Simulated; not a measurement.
Timings for SrMg: PBEsol, HSE06 and more

The system is a crystal of composition SrMg. A run at the HSE06 level (2 atoms, 4×4×4 k mesh) finished in 10 s, on 2 threads of an Arm Neoverse V1. Every run below took under a minute.

Cell: 2 atoms, space group Fm-3m, edges of 4.949 Å, angles of 60°, 42.86 Å³ per atom. Single points with forces and stress, computed with an electronic-structure code. Settings: no spin polarisation.

Method  Basis              k mesh  Gap (eV)  Pressure (GPa)  Wall time  Hardware                    Notes
PBEsol  all-electron LAPW  7×7×7   none      −0.5            2.1 s      1 thread, Arm Neoverse V2
RPBE    all-electron LAPW  7×7×7   none      0.9             2.5 s      1 thread, Arm Neoverse V2
r²SCAN  PAW, 500 eV        4×4×4   none      0.3             2.9 s      2 threads, Arm Neoverse V1  also DOS
HSE06   PAW, 420 eV        4×4×4   none      0.3             10 s       2 threads, Arm Neoverse V1  also DOS
PBE0    PAW, 420 eV        4×4×4   none      0.2             10 s       2 threads, Arm Neoverse V1  also DOS

No ratio to PBEsol is drawn for r²SCAN, HSE06 or PBE0, since the runs differ in hardware and settings.

The HSE06 run was launched with:
    dft run input.yaml --threads 2 --pin off --max-ram 5632MiB --backend cpu --events-out ev --progress --plain --runs-dir out

Each time is the wall time of a single run on a shared host, where other jobs can slow it. The times of the program are those of a development build of December 2026. The results hold for the settings shown, and need not be converged.
